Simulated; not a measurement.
# Sr3Zn at 2 levels of theory: results, times and hardware

The system is a crystal of composition Sr3Zn. A relaxation of cell and atoms at the r²SCAN level (4 atoms, 10×10×10 k mesh) finished in 69 s, on 1 thread of a virtual AMD Turin (Zen 5). Every run below took under five minutes.

Starting cell: 4 atoms, space group Fm-3m, edges of 6.291 Å, angles of 60°, 44.02 Å³ per atom. Relaxations of cell and atoms, computed with an electronic-structure code. Settings: a 10×10×10 k mesh; no spin polarisation.
- PBE (plane waves to 420 eV with PAW): 18 s on 1 thread of an AMD EPYC 9B45 (Zen 5); relaxed volume 40.37 Å³/atom, no gap
- r²SCAN (plane waves to 500 eV with PAW): 69 s on 1 thread of a virtual AMD Turin (Zen 5); relaxed volume 39.49 Å³/atom, no gap

No cost ratio is given, since the runs differ in hardware and settings.

The r²SCAN run was launched with `dft run input.yaml --threads 1 --pin off --max-ram 3072MiB --backend cpu --events-out ev --progress --plain --runs-dir out`.

Each time is the wall time of a single run on a shared host, where other jobs can slow it. The program was a development build of December 2026, and later builds may differ in speed. Results belong to these settings; their convergence is not shown here.
